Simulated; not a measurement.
# How long does B3LYP take for AlH2SF3?

AlH2SF3 has 7 atoms, and is taken here as neutral and with spin multiplicity 1. A geometry optimisation at the B3LYP-D4/def2-SVP level (88 basis functions) took 19 s, on 2 threads of an Arm Neoverse V2. Every run below took under a minute.

Neighbour distances at the start: Al–S 2.24 Å, Al–F 1.65 Å, S–H 1.36 Å, F–H 0.93 Å. No bond of normal length joins AlHSF2 and HF, which come within 2.60 Å. Geometry optimisation, computed with an electronic-structure code. Settings: def2-SVP (88 functions). B3LYP-D4 took 19 s on 2 threads of an Arm Neoverse V2. Result: energy −941.17454 hartree, dipole 2.70 D.

Neighbour distances at the start: Al–S 2.24 Å, Al–F 1.66 to 1.67 Å, S–H 1.37 Å, F–H 0.94 Å. No bond of normal length joins AlHSF2 and HF, which come within 2.60 Å. Geometry optimisation, run with an electronic-structure code. Settings: def2-SVP (88 functions). PBE took 15 s on 2 threads of an Intel Xeon 6975P-C (Granite Rapids). Result: energy −940.55447 hartree, dipole 4.59 D.

The B3LYP-D4 run was launched with `dft run input.yaml --threads 2 --pin off --max-ram 3072MiB --backend cpu --events-out ev --progress --plain --runs-dir out`.

Each time is the wall time of a single run on a host shared with other jobs, which makes it rough. The program was a development build of December 2026, and later builds may differ in speed. Unless noted, its times include a search for a lower state from other starts. Results belong to these settings; their convergence is not shown here.
